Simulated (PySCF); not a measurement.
# C4H4: results and run times by method

C4H4 (SMILES [CH]1C=C[CH+]1) has 8 atoms, and is taken here with a charge of +1 and with spin multiplicity 2. A run at the PBE0-D3(BJ)/def2-TZVP level (148 basis functions) needed 4.3 s in PySCF, on 1 thread of an AMD EPYC 7B13 (Zen 3). Every run below took under ten seconds.

Neighbour distances: C–C 1.38 to 1.50 Å, C–H 1.09 Å. Single points, run with PySCF 2.14.0 (with in-house routines). Settings: def2-TZVP (148 functions); unrestricted; density fitting. Hardware for each run: 1 thread of an AMD EPYC 7B13 (Zen 3).

| Method | Energy (hartree) | Wall time |
| --- | --- | --- |
| PBE-D3(BJ) | −154.25095 | 7.8 s |
| HF | −153.46597 | 1.5 s |
| PBE0-D3(BJ) | −154.26567 | 4.3 s |

At the same numerical settings on the same kind of machine, PBE0-D3(BJ) took about 0.55 times as long as PBE-D3(BJ). A ratio under one can come from fewer iterations or a quieter host.

Times are wall-clock times, each measured once on a host shared with other jobs, which makes it rough. Results belong to these settings; their convergence is not shown here.
